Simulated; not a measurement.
# How long does r²SCAN take for CsScZnSe3?

The system is a crystal of composition CsScZnSe3. A run at the r²SCAN level (12 atoms, 8×8×4 k mesh) finished in 3.5 min, on 1 thread of an Intel Xeon 6975P-C (Granite Rapids), building on an earlier run.

Starting cell: 12 atoms, space group Cmcm, edges of 8.240, 8.240 and 10.915 Å, angles of 90°, 90° and 150.9°, 30.02 Å³ per atom. Relaxation of cell and atoms, run with an electronic-structure code. Settings: plane waves to 420 eV with PAW; a 6×6×2 k mesh; no spin polarisation. PBE took 41 s on 8 threads of an Intel Xeon Platinum 8488C (Sapphire Rapids). Result: relaxed volume 28.87 Å³/atom, gap 1.68 eV.

Another cell: 12 atoms, space group Cmcm, edges of 4.108, 7.984 and 10.875 Å, angles of 90°, 90° and 75.1°, 28.72 Å³ per atom. Single point with forces, stress, bands on a path, DOS, populations and fields on a grid, computed with an electronic-structure code. Settings: plane waves to 500 eV with PAW; an 8×8×4 k mesh; no spin polarisation; started from an earlier run. r²SCAN took 3.5 min on 1 thread of an Intel Xeon 6975P-C (Granite Rapids). Result: gap 1.89 eV, pressure −1.7 GPa, largest force 0.946 eV/Å.

The forces show that the atoms are well away from equilibrium.

The r²SCAN run was launched with `dft run input.yaml --threads 1 --pin off --max-ram 2560MiB --backend cpu --events-out ev --progress --plain --runs-dir out`.

Each time is the wall time of a single run on a shared host, where other jobs can slow it. The times of the program are those of a development build of December 2026. Gaps are read on the k mesh, which can miss the band edges. Results belong to these settings; their convergence is not shown here.
